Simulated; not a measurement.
# AlSiH2F3 at 2 levels of theory: results, times and hardware

AlSiH2F3 has 7 atoms, and is taken here with a charge of +1 and with spin multiplicity 2. A run at the PBE0-DH/aug-pcseg-2 level (284 basis functions) needed 17 s, on 2 threads of an Arm Neoverse V1. Every run below took under a minute.

Neighbour distances: Al–Si 2.47 Å, Si–F 1.59 Å, Al–H 1.58 Å. Single points, run with an electronic-structure code. Settings: unrestricted. Each run used 2 threads of an Arm Neoverse V1.

| Method | Basis | Energy (hartree) | Wall time | Notes |
| --- | --- | --- | --- | --- |
| revPBE-D4 | aug-cc-pVTZ (284 functions) | −832.38311 | 17 s | also forces |
| PBE0-DH | aug-pcseg-2 (284 functions) | −832.01786 | 17 s | 13 frozen orbitals; no search from other starts; density fitting |

No ratio is drawn from the two times, since the runs differ in settings.

The PBE0-DH/aug-pcseg-2 run was launched with `dft run in.yaml --threads 2 --pin off --events-out ev --progress --plain --max-ram 4352MiB`.

Times are wall-clock times, each measured once on a host shared with other jobs, which makes it rough. The program was a development build of December 2026, and later builds may differ in speed. Unless noted, its times include a search for a lower state from other starts. Results belong to these settings; their convergence is not shown here.
